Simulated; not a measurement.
What PBE and r²SCAN cost for K2LaHgBi2

The system is a crystal of composition K2LaHgBi2. A run at the r²SCAN level (6 atoms, 6×6×4 k mesh) finished in 57 s, on 1 thread of an Arm Neoverse V2. Every run below took under five minutes.

Cell: 6 atoms, space group P-4m2, edges of 5.118, 5.118 and 9.096 Å, angles of 90°, 39.71 Å³ per atom. Single points with forces and stress, computed with an electronic-structure code. Settings: a 6×6×4 k mesh; no spin polarisation. Each run used 1 thread of an Arm Neoverse V2.

Method  Basis        Gap (eV)  Pressure (GPa)  Largest force (eV/Å)  Wall time  Notes
PBE     PAW, 420 eV  none      0.0             0.008                 3.0 min    also bands on a path, DOS, Bader charges and populations
r²SCAN  PAW, 500 eV  none      −0.5            0.023                 57 s

No cost ratio is given, since the runs differ in settings.

The r²SCAN run was launched with:
    dft run input.yaml --threads 1 --pin off --max-ram 2560MiB --backend cpu --events-out ev --progress --plain --runs-dir out

Times are wall-clock times, each measured once on a host shared with other jobs, which makes it rough. The program was a development build of December 2026, and later builds may differ in speed. The results hold for the settings shown, and need not be converged.
